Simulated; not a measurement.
# The cost of calculations on LiHf7HO16

The system is a supercell of composition LiHf7HO16 with a charge of −2 per cell. A run at the HSE06 level (25 atoms, 1×1×1 shifted k mesh) finished in 26 s, on 8 threads of an Arm Neoverse V1, building on an earlier run. Every run below took under a minute.

Cell: 25 atoms, edges of 7.471, 6.784 and 7.336 Å, angles of 63.8°, 65.7° and 61.7°, 11.36 Å³ per atom. Single points with forces, computed with an electronic-structure code. Settings: a 1×1×1 shifted k mesh; no spin polarisation. Hardware for each run: 8 threads of an Arm Neoverse V1.

| Method | Basis | Gap (eV) | Largest force (eV/Å) | Wall time | Notes |
| --- | --- | --- | --- | --- | --- |
| PBE | PAW (an earlier set), 550 eV | 4.47 | 0.023 | 4.2 s |  |
| r²SCAN | PAW (an earlier set), 500 eV | 4.95 | 0.409 | 5.0 s |  |
| HSE06 | PAW (an earlier set), 420 eV | 6.12 | 0.550 | 26 s | started from an earlier run; also populations and analysis of states |

No ratio to PBE is drawn for r²SCAN or HSE06, since the runs differ in settings.

The HSE06 run was launched with `dft run input.yaml --threads 8 --pin off --max-ram 18841MiB --backend cpu --events-out ev --progress --plain --runs-dir out`.

Times are wall-clock times, each measured once on a shared host, where other jobs can slow it. The times of the program are those of a development build of December 2026. Gaps lie between the cell's highest filled and lowest empty level on the k mesh. The 1×1×1 mesh is coarse, and a denser one would cost more. The results hold for the settings shown, and need not be converged.
